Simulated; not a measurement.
# Timings for Hf7GaO16: PBE, HSE06 and more

The system is a supercell of composition Hf7GaO16 with a charge of −1 per cell. A run at the HSE06 level (24 atoms, 1×1×1 shifted k mesh) took 8.0 s, on one NVIDIA H100 GPU and 2 threads of an AMD EPYC 7R13 (Zen 3), building on an earlier run. Every run below took under ten seconds.

Cell: 24 atoms, edges of 7.192, 7.352 and 7.330 Å, angles of 58.7°, 60.8° and 60.5°, 11.41 Å³ per atom. Single points with forces, run with an electronic-structure code. Settings: a 1×1×1 shifted k mesh; no spin polarisation. Hardware for each run: one NVIDIA H100 GPU and 2 threads of an AMD EPYC 7R13 (Zen 3).
- PBE (plane waves to 550 eV with PAW (an earlier set)): 2.1 s; gap 4.12 eV, largest force 0.025 eV/Å
- r²SCAN (plane waves to 500 eV with PAW (an earlier set)): 2.3 s; gap 4.70 eV, largest force 0.194 eV/Å
- HSE06 (plane waves to 420 eV with PAW (an earlier set); started from an earlier run; also populations and analysis of states): 8.0 s; gap 5.87 eV, largest force 0.247 eV/Å

No ratio to PBE is drawn for r²SCAN or HSE06, since the runs differ in settings.

Each time is the wall time of a single run on a host shared with other jobs, which makes it rough. Other jobs may have used the GPU too. The times of the program are those of a development build of December 2026. Gaps lie between the cell's highest filled and lowest empty level on the k mesh. The 1×1×1 mesh is coarse, and a denser one would cost more. Results belong to these settings; their convergence is not shown here.
